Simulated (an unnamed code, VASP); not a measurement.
# What PBE and HSE06 cost for ZrS

The system is a crystal of composition ZrS. A run at the HSE06 level (2 atoms, 6×6×6 k mesh) finished in 96 s in the unnamed code, on 2 threads of an Arm Neoverse V1.

Cell: 2 atoms, space group Fm-3m, edges of 3.712 Å, angles of 60°, 18.09 Å³ per atom. Single points with forces and stress, run with the unnamed code. Settings: a 6×6×6 k mesh; no spin polarisation.

| Method | Basis | Gap (eV) | Pressure (GPa) | Wall time | Hardware | Notes |
| --- | --- | --- | --- | --- | --- | --- |
| PBE | PAW, 420 eV | none | −1.3 | 2.3 s | 1 thread, Intel Xeon at 2.5 GHz (Skylake/Cascade Lake) |  |
| r²SCAN | PAW, 500 eV | none | −1.6 | 4.8 s | 1 thread, Intel Xeon at 2.5 GHz (Skylake/Cascade Lake) |  |
| HSE06 | PAW with unfrozen cores, 270 eV | none | −4.4 | 96 s | 2 threads, Arm Neoverse V1 |  |
| HSE06 | PAW, 420 eV | none | −4.4 | 49 s | 1 × NVIDIA H100 + 2 threads, AMD EPYC 7R13 (Zen 3) | also bands on a path |
| PBE0 | PAW with unfrozen cores, 270 eV | none | −4.6 | 90 s | 2 threads, Arm Neoverse V1 |  |

No ratio to PBE is drawn for the higher levels, since the runs differ in hardware or settings.

The cell is the same as above. Single points, run with VASP 6.6.1. Settings: no spin polarisation.

| Method | Basis | k mesh | Gap (eV) | Pressure (GPa) | Hardware | Notes |
| --- | --- | --- | --- | --- | --- | --- |
| LDA | PAW (S, Zr_sv), 520 eV | 9×9×9 | none | −8.9 | 1 MPI rank, Intel Xeon 6975P-C (Granite Rapids) |  |
| r²SCAN | PAW (S, Zr_sv), 520 eV | 9×9×9 | none | −2.0 | 1 MPI rank, Intel Xeon 6975P-C (Granite Rapids) |  |
| HF | PAW (S, Zr_sv), 400 eV | 5×5×5 | none | 2.2 | 1 MPI rank, Intel Xeon | also fields on a grid |
| PBE0 | PAW (S, Zr_sv), 400 eV | 6×6×6 | none | −4.8 | 1 MPI rank, AMD EPYC (Zen 5) |  |

The starting cell is the same as above. Relaxations of cell and atoms, computed with the unnamed code. Settings: a 9×9×9 k mesh; no spin polarisation.

| Method | Basis | Relaxed volume (Å³/atom) | Gap (eV) | Wall time | Hardware | Notes |
| --- | --- | --- | --- | --- | --- | --- |
| PBE-D4 | PAW, 420 eV | 17.45 | none | 2.0 s | 2 threads, Intel Xeon 6975P-C (Granite Rapids) |  |
| r²SCAN | PAW, 500 eV | 17.83 | none | 9.0 s | 2 threads, Arm Neoverse V1 | also fields on a grid |

No ratio is drawn from the two times, since the runs differ in hardware and settings.

The HSE06 (CPU) run was launched with `dft run input.yaml --threads 2 --pin off --max-ram 8192MiB --backend cpu --events-out ev --progress --plain --runs-dir out`.

Each time is the wall time of a single run on a shared host, where other jobs can slow it. Other jobs may have used the GPU too. The times of the unnamed code are those of a development build of December 2026. The results hold for the settings shown, and need not be converged.
